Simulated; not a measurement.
# Timings for Pd2AuHg: PBE and r²SCAN

The system is a crystal of composition Pd2AuHg. A relaxation of cell and atoms at the r²SCAN level (4 atoms, 12×12×12 k mesh) took 2.5 min, on 1 thread of an Arm Neoverse V2. Every run below took under five minutes.

Starting cell: 4 atoms, space group Fm-3m, edges of 4.621 Å, angles of 60°, 17.44 Å³ per atom. Relaxations of cell and atoms, computed with an electronic-structure code. Settings: a 12×12×12 k mesh; no spin polarisation. Each one ran with 1 thread of an Arm Neoverse V2.

| Method | Basis | Relaxed volume (Å³/atom) | Gap (eV) | Wall time |
| --- | --- | --- | --- | --- |
| PBE | PAW, 420 eV | 17.31 | none | 46 s |
| r²SCAN | PAW, 500 eV | 16.86 | none | 2.5 min |

No cost ratio is given, since the runs differ in settings.

The r²SCAN run was launched with `dft run input.yaml --threads 1 --pin off --max-ram 2560MiB --backend cpu --events-out ev --progress --plain --runs-dir out`.

Each time is the wall time of a single run on a shared host, where other jobs can slow it. The program was a development build of December 2026, and later builds may differ in speed. The results hold for the settings shown, and need not be converged.
